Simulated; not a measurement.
# The cost of calculations on C5H5N3

C5H5N3 (SMILES N#Cc1c[nH]cc1N) has 13 atoms, and is taken here as neutral and with spin multiplicity 1. A run at the CCSD(T)/def2-SVP level (137 basis functions) needed 69 s, on 2 threads of an Arm Neoverse V1. Every run below took under five minutes.

Neighbour distances: C–N 1.17 to 1.39 Å, C–C 1.39 to 1.44 Å, N–H 1.01 to 1.02 Å, C–H 1.09 Å. Single points, computed with an electronic-structure code. Each run used 2 threads of an Arm Neoverse V1.
- MP2 (def2-TZVPP, 318 functions; 8 frozen orbitals): 35 s; energy −357.08804 hartree, correlation energy −1.38091 hartree
- CCSD(T) (def2-SVP, 137 functions; 8 frozen orbitals): 69 s; energy −356.51838 hartree, correlation energy −1.21235 hartree

No ratio is drawn from the two times, since the runs differ in settings.

Another geometry was used too. Neighbour distances: C–N 1.15 to 1.38 Å, C–C 1.37 to 1.43 Å, N–H 1.01 Å, C–H 1.07 Å. Single point, run with an electronic-structure code. Settings: def2-SVP (137 functions); no search from other starts. r²SCAN-D4 took 5.1 s on 2 threads of an Arm Neoverse V1. Result: energy −357.30975 hartree, HOMO–LUMO gap 4.10 eV.

The CCSD(T)/def2-SVP run was launched with `dft run input.yaml --threads 2 --pin off --max-ram 5220MiB --events-out events.jsonl --progress --plain --runs-dir runs`.

Each time is the wall time of a single run on a host shared with other jobs, which makes it rough. The times of the program are those of a development build of December 2026. Unless noted, its times include a search for a lower state from other starts. Results belong to these settings; their convergence is not shown here.
